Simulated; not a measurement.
# Timings for C3H9Cl2Nb: PBE, CCSD(T) and more

C3H9Cl2Nb has 15 atoms, and is taken here as neutral and with spin multiplicity 1. A run at the CCSD(T)/def2-SVP level (154 basis functions) finished in 8.0 s, on one NVIDIA H100 GPU and 2 threads of an AMD EPYC 7R13 (Zen 3), building on an earlier run. Every run below took under five minutes.

Neighbour distances: Nb–Cl 2.33 to 2.34 Å, Nb–C 2.14 Å, C–H 1.10 to 1.11 Å. Single points, run with an electronic-structure code. Settings: no search from other starts; core potential; started from an earlier run.

| Method | Basis | Energy (hartree) | Correlation energy (hartree) | HOMO–LUMO gap (eV) | Wall time | Hardware | Notes |
| --- | --- | --- | --- | --- | --- | --- | --- |
| PBE-D4 | def2-TZVP (261 functions) | −1096.78934 | – | 3.20 | 5.5 s | 2 threads, AMD EPYC 7R13 (Zen 3) |  |
| r²SCAN-D4 | def2-TZVP (261 functions) | −1097.20744 | – | 3.63 | 11 s | 2 threads, AMD EPYC 7R13 (Zen 3) |  |
| BHLYP-D4 | def2-TZVP (261 functions) | −1097.11298 | – | 7.69 | 9.5 s | 2 threads, AMD EPYC 7R13 (Zen 3) |  |
| PBE0-D4 | def2-TZVP (261 functions) | −1096.84038 | – | 5.39 | 9.0 s | 2 threads, AMD EPYC 7R13 (Zen 3) |  |
| ωB97X-V | def2-TZVP (261 functions) | −1097.08190 | – | 9.97 | 21 s | 2 threads, AMD EPYC 7R13 (Zen 3) |  |
| MP2 | def2-TZVP (261 functions) | −1095.67870 | −1.31486 | – | 9.0 s | 2 threads, AMD EPYC 7R13 (Zen 3) | 13 frozen orbitals |
| RPA@PBE | def2-TZVP (261 functions) | −1096.37783 | −2.10589 | – | 14 s | 2 threads, AMD EPYC 7R13 (Zen 3) | 13 frozen orbitals |
| CCSD(T) | def2-SVP (154 functions) | −1095.04949 | −1.14457 | – | 8.0 s | 1 × NVIDIA H100 + 2 threads, AMD EPYC 7R13 (Zen 3) | 13 frozen orbitals |

No ratio to PBE-D4/def2-TZVP is drawn for the higher levels, because of different hardware or settings or a start from an earlier run.

Neighbour distances at the start: Nb–Cl 2.30 to 2.34 Å, Nb–C 2.17 to 2.18 Å, C–H 1.11 Å. Geometry optimisations, run with an electronic-structure code. Settings: core potential.

| Method | Basis | Energy (hartree) | Dipole (D) | Wall time | Hardware |
| --- | --- | --- | --- | --- | --- |
| PBE-D4 | def2-SVP (154 functions) | −1096.31483 | 1.55 | 4.6 s | 4 threads, AMD EPYC 9R45 (Zen 5) |
| r²SCAN-D4 | def2-TZVP (261 functions) | −1097.19970 | 1.63 | 74 s | 4 threads, Arm Neoverse V2 |
| HF | def2-SVP (154 functions) | −1093.89808 | 2.52 | 13 s | 4 threads, AMD EPYC 9R45 (Zen 5) |
| B3LYP-D4 | def2-TZVP (261 functions) | −1097.37339 | 1.60 | 73 s | 4 threads, Arm Neoverse V2 |

No ratio to PBE-D4/def2-SVP is drawn for r²SCAN-D4/def2-TZVP or B3LYP-D4/def2-TZVP, since the runs differ in hardware and settings.

The CCSD(T)/def2-SVP run was launched with `dft run in.yaml --threads 2 --pin off --events-out ev --progress --plain --max-ram 32768MiB --backend cuda --devices 0, --max-vram 18GiB`.

Each time is the wall time of a single run on a host shared with other jobs, which makes it rough. Other jobs may have used the GPU too. The times of the program are those of a development build of December 2026. Unless noted, its times include a search for a lower state from other starts. Results belong to these settings; their convergence is not shown here.
